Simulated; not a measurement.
# Timings for BGeNF2: PBE0, CCSD(T) and more

BGeNF2 (SMILES FB(F)[N+]#[Ge-]) has 5 atoms, and is taken here as neutral and with spin multiplicity 3, which need not be its ground state. A run at the CCSD(T)/def2-SVP level (88 basis functions) needed 30 s, on 1 thread of an Intel Xeon 6975P-C (Granite Rapids). Every run below took under a minute.

Neighbour distances: Ge–N 1.90 Å, B–F 1.33 Å, B–N 1.41 Å. Single points, run with an electronic-structure code. Settings: unrestricted. Each one ran with 1 thread of an Intel Xeon 6975P-C (Granite Rapids).
- MP2 (def2-TZVPP, 172 functions; 13 frozen orbitals): 40 s; energy −2354.53842 hartree, correlation energy −0.93848 hartree
- CCSD(T) (def2-SVP, 88 functions; 13 frozen orbitals): 30 s; energy −2353.77684 hartree, correlation energy −0.78763 hartree

No cost ratio is given, since the runs differ in settings.

Another geometry was used too. Neighbour distances: Ge–N 1.67 Å, B–F 1.33 Å, B–N 1.41 Å. Single point, run with an electronic-structure code. Settings: def2-TZVPD (208 functions); unrestricted. PBE0 took 52 s on 1 thread of an Intel Xeon 6975P-C (Granite Rapids). Result: energy −2355.88893 hartree.

The CCSD(T)/def2-SVP run was launched with `dft run input.yaml --threads 1 --pin off --max-ram 2610MiB --events-out events.jsonl --progress --plain --runs-dir runs`.

Times are wall-clock times, each measured once on a host shared with other jobs, which makes it rough. The program was a development build of December 2026, and later builds may differ in speed. Unless noted, its times include a search for a lower state from other starts. The results hold for the settings shown, and need not be converged.
